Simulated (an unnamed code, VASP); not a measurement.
# Ti3Al4N4: results and run times by method

The system is an interface cell of composition Ti3Al4N4. A run at the r²SCAN+rVV10 level (11 atoms, 15×15×1 k mesh) finished in 41 min in VASP, with 1 MPI rank on an Intel Xeon.

Cell: 11 atoms, edges of 3.003, 3.003 and 27.877 Å, angles of 90°, 90° and 120°. Single point with forces and fields on a grid, computed with the unnamed code. Settings: plane waves to 420 eV with PAW (an earlier set); a 21×21×1 k mesh; no spin polarisation; PBE. Result: no gap, largest force 0.039 eV/Å.

Another structure of this composition: 11 atoms, edges of 2.988, 2.988 and 27.751 Å, angles of 90°, 90° and 120°. Single point with forces and stress, run with VASP 6.6.1. Settings: plane waves to 580 eV with PAW (Al, N, Ti_sv); a 15×15×1 k mesh; no spin polarisation. r²SCAN+rVV10 took 41 min with 1 MPI rank on an Intel Xeon. Result: no gap, largest force 0.109 eV/Å.

The time of r²SCAN+rVV10 includes a first step with PBE, which took 13 min.

Each step of the r²SCAN+rVV10 run was launched with `mpirun -np 1 vasp_std > vasp.out`.

Each time is the wall time of a single run on a shared host, where other jobs can slow it. The unnamed code was a development build of December 2026. The results hold for the settings shown, and need not be converged.
